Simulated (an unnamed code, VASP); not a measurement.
# How long does G₀W₀@PBE take for HfPbO3?

The system is a crystal of composition HfPbO3. A run at the G₀W₀@PBE level (5 atoms, 4×4×4 k mesh) took 12 s in the unnamed code, on one NVIDIA H100 GPU and 2 threads of an AMD EPYC 7R13 (Zen 3).

Cell: 5 atoms, space group Pm-3m, edges of 4.155 Å, angles of 90°, 14.35 Å³ per atom. Single points, computed with the unnamed code. Settings: a 4×4×4 k mesh; no spin polarisation.

| Method | Basis | Gap (eV) | Pressure (GPa) | Wall time | Hardware | Notes |
| --- | --- | --- | --- | --- | --- | --- |
| PBE | PAW, 420 eV | 2.41 | 1.3 | 1.9 s | 1 thread, Arm Neoverse V2 | also forces and stress |
| r²SCAN | PAW, 500 eV | 2.88 | −2.9 | 3.3 s | 2 threads, Intel Xeon at 2.7 GHz | also forces and stress |
| B3LYP | PAW, 420 eV | 3.97 | 1.6 | 46 s | 2 threads, Intel Xeon at 2.7 GHz | also forces, stress and fields on a grid |
| HSE06 | PAW, 420 eV | 3.50 | −2.8 | 37 s | 1 × NVIDIA H100 + 2 threads, AMD EPYC 7R13 (Zen 3) | also forces, stress, bands on a path and fields on a grid |
| PBE0 | PAW, 420 eV | 4.17 | −2.9 | 28 s | 1 × NVIDIA H100 + 2 threads, AMD EPYC 7R13 (Zen 3) | also forces, stress and bands on a path |
| G₀W₀@HSE06 | PAW, 420 eV | 3.50 | – | 27 s | 1 × NVIDIA H100 + 2 threads, AMD EPYC 7R13 (Zen 3) | 162 empty bands; screening to 100 eV; contour deformation |
| G₀W₀@PBE | PAW, 420 eV | 3.06 | – | 12 s | 1 × NVIDIA H100 + 2 threads, AMD EPYC 7R13 (Zen 3) | 361 empty bands; screening to 170 eV; contour deformation |
| G₀W₀@PBEsol | PAW, 420 eV | 3.17 | – | 13 s | 1 × NVIDIA H100 + 2 threads, AMD EPYC 7R13 (Zen 3) | 361 empty bands; screening to 170 eV; contour deformation |

No ratio to PBE is drawn for the higher levels, since the runs differ in hardware and settings. The gap is 1.56 eV wider with B3LYP than with PBE. The 3.50 eV of G₀W₀@HSE06 is a quasiparticle gap; its starting point has 3.50 eV.

The starting cell is the same as above. Relaxations of cell and atoms, run with VASP 6.6.1. Settings: plane waves to 600 eV with PAW (Hf_pv, O, Pb_d); no spin polarisation.

| Method | k mesh | Relaxed volume (Å³/atom) | Gap (eV) | Hardware |
| --- | --- | --- | --- | --- |
| PBE | 8×8×8 | 14.31 | 2.42 | 1 MPI rank, Intel Xeon 6975P-C (Granite Rapids) |
| r²SCAN | 6×6×6 | 13.96 | 2.94 | 2 MPI ranks, Intel Xeon Platinum 8259CL (Cascade Lake) |

The r²SCAN (VASP) run was launched with `mpirun -np 2 vasp_std > vasp.out`.

Each time is the wall time of a single run on a shared host, where other jobs can slow it. Other jobs may have used the GPU too. The unnamed code was a development build of December 2026, and later builds may differ in speed. Gaps are read on the k mesh, which can miss the band edges. The results hold for the settings shown, and need not be converged.
